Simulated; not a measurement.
# What PBE and HSE06 cost for Sn7HO16

The system is a supercell of composition Sn7HO16 with a charge of −1 per cell. A run at the HSE06 level (24 atoms, 1×1×1 shifted k mesh) needed 67 s, on 8 threads of an Intel Xeon Platinum 8375C (Ice Lake), building on an earlier run. Every run below took under five minutes.

Cell: 24 atoms, edges of 6.827, 6.827 and 6.476 Å, angles of 90°, 12.58 Å³ per atom. Single points with forces, run with an electronic-structure code. Settings: a 1×1×1 shifted k mesh; no spin polarisation. Hardware for each run: 8 threads of an Intel Xeon Platinum 8375C (Ice Lake).

| Method | Basis | Gap (eV) | Largest force (eV/Å) | Wall time | Notes |
| --- | --- | --- | --- | --- | --- |
| PBE | PAW (an earlier set), 550 eV | 0.02 | 0.017 | 3.0 s |  |
| r²SCAN | PAW (an earlier set), 500 eV | 0.03 | 0.466 | 4.3 s |  |
| HSE06 | PAW (an earlier set), 420 eV | 0.68 | 0.801 | 67 s | started from an earlier run; also populations and analysis of states |

No ratio to PBE is drawn for r²SCAN or HSE06, since the runs differ in settings. At one k point in this cell, the results of HSE06 may be off.

The HSE06 run was launched with `dft run input.yaml --threads 8 --pin off --max-ram 19783MiB --backend cpu --events-out ev --progress --plain --runs-dir out`.

Times are wall-clock times, each measured once on a shared host, where other jobs can slow it. The program was a development build of December 2026, and later builds may differ in speed. Gaps lie between the cell's highest filled and lowest empty level on the k mesh. The 1×1×1 mesh is coarse, and a denser one would cost more. The results hold for the settings shown, and need not be converged.
